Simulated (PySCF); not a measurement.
# Timings for C4H4F2: X3LYP and PBE0

C4H4F2 (SMILES CC1(F)C=C1F) has 10 atoms, and is taken here as neutral and with spin multiplicity 1. An NMR calculation at the PBE0/pcSseg-1 level (122 basis functions) finished in 12 s in PySCF, on 1 thread of an Arm Neoverse V2. Every run below took under a minute.

Neighbour distances: C–F 1.31 to 1.39 Å, C–C 1.30 to 1.51 Å, C–H 1.06 to 1.09 Å. NMR calculations with field gradients, run with PySCF 2.14.0 (with in-house routines). Settings: density fitting. Hardware for each run: 1 thread of an Arm Neoverse V2.
- PBE0 (pcSseg-1, 122 functions; also fields on a grid): 12 s; mean C shielding 93.9 ppm, mean H shielding 28.93 ppm, HOMO–LUMO gap 8.37 eV
- X3LYP (6-31++G**, 132 functions): 7.7 s; mean C shielding 107.2 ppm, mean H shielding 29.20 ppm, HOMO–LUMO gap 7.70 eV

No ratio is drawn from the two times, since the runs differ in settings.

Times are wall-clock times, each measured once on a shared host, where other jobs can slow it. Results belong to these settings; their convergence is not shown here.
